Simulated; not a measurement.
What PBE and B3LYP cost for C5FeO5

C5FeO5 has 11 atoms, and is taken here as neutral and with spin multiplicity 3, which need not be its ground state. A run at the B3LYP-D4/def2-TZVP level (355 basis functions) took 17 s, on 4 threads of an Intel Xeon 6975P-C (Granite Rapids), building on an earlier run. Every run below took under a minute.

Neighbour distances: Fe–C 1.81 to 2.21 Å, C–O 1.15 Å. Single points, computed with an electronic-structure code. Settings: unrestricted; no search from other starts; started from an earlier run. Each one ran with 4 threads of an Intel Xeon 6975P-C (Granite Rapids).

Method     Basis                      Energy (hartree)  Wall time
LDA        def2-TZVP (355 functions)  −1823.88707       3.4 s
PBE-D4     def2-TZVP (355 functions)  −1829.87740       5.5 s
B97M-V     def2-TZVP (355 functions)  −1830.27001       17 s
r²SCAN-D4  def2-TZVP (355 functions)  −1830.38394       11 s
HF         STO-3G (68 functions)      −1805.02743       1.9 s
B3LYP-D4   def2-TZVP (355 functions)  −1830.69148       17 s
HSE06-D4   def2-TZVP (355 functions)  −1829.75269       19 s
PBE0-D4    def2-TZVP (355 functions)  −1829.78473       17 s

No ratio to PBE-D4/def2-TZVP is drawn for the higher levels, because of a start from an earlier run. ⟨S²⟩ of the unrestricted determinant reaches 4.75, against 2.00 for a pure spin state.

The B3LYP-D4/def2-TZVP run was launched with:
    dft run in.yaml --threads 4 --pin off --events-out ev --progress --plain --max-ram 8704MiB

Times are wall-clock times, each measured once on a host shared with other jobs, which makes it rough. The program was a development build of December 2026, and later builds may differ in speed. The results hold for the settings shown, and need not be converged.
